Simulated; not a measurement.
# What PBE and CCSD(T) cost for CH5BClN

CH5BClN has 9 atoms, and is taken here as neutral and with spin multiplicity 1. A run at the CCSD(T)/def2-TZVPP level (205 basis functions) needed 40 s, on 4 threads of an Arm Neoverse V1. Every run below took under a minute.

Neighbour distances include: B–Cl 1.76 Å, B–N 1.33 Å, B–C 1.82 Å, N–H 1.01 Å. The geometry comes from a search for a transition state. Single points, computed with an electronic-structure code. Each one ran with 4 threads of an Arm Neoverse V1.

| Method | Basis | Energy (hartree) | Correlation energy (hartree) | HOMO–LUMO gap (eV) | Wall time | Notes |
| --- | --- | --- | --- | --- | --- | --- |
| LDA | def2-TZVPP (205 functions) | −578.35956 | – | – | 0.85 s |  |
| PBE-D4 | def2-TZVPP (205 functions) | −580.61337 | – | – | 1.4 s |  |
| B97M-V | def2-TZVPP (205 functions) | −580.83799 | – | – | 4.9 s |  |
| r²SCAN-D4 | def2-TZVPP (205 functions) | −580.85572 | – | – | 2.7 s |  |
| HF | STO-3G (29 functions) | −572.88658 | – | – | 0.10 s |  |
| B3LYP-D4 | def2-TZVPP (205 functions) | −580.98718 | – | – | 1.6 s |  |
| PBE0-D4 | def2-TZVPP (205 functions) | −580.65973 | – | 8.37 | 1.8 s |  |
| ωB97M-V | def2-TZVPP (205 functions) | −580.87030 | – | – | 4.8 s |  |
| PBE-QIDH | def2-TZVPP (205 functions) | −580.55119 | – | – | 3.1 s | 8 frozen orbitals |
| MP2 | def2-QZVPP (391 functions) | −580.20285 | −0.76271 | – | 11 s | 8 frozen orbitals |
| RPA@PBE | def2-TZVPP (205 functions) | −580.53589 | −1.15722 | – | 3.3 s | 8 frozen orbitals |
| CCSD(T) | def2-TZVPP (205 functions) | −580.19839 | −0.77683 | – | 40 s | 8 frozen orbitals |

At the same numerical settings on the same kind of machine, PBE-QIDH/def2-TZVPP took about 2.2 times as long as PBE-D4/def2-TZVPP, RPA@PBE/def2-TZVPP about 2.4 times and CCSD(T)/def2-TZVPP about 29 times. No ratio to PBE-D4/def2-TZVPP is drawn for MP2/def2-QZVPP, since the runs differ in settings.

The CCSD(T)/def2-TZVPP run was launched with `dft run in.yaml --threads 4 --pin off --events-out ev --progress --plain --max-ram 9574MiB`.

Times are wall-clock times, each measured once on a host shared with other jobs, which makes it rough. The times of the program are those of a development build of December 2026. Unless noted, its times include a search for a lower state from other starts. The results hold for the settings shown, and need not be converged.
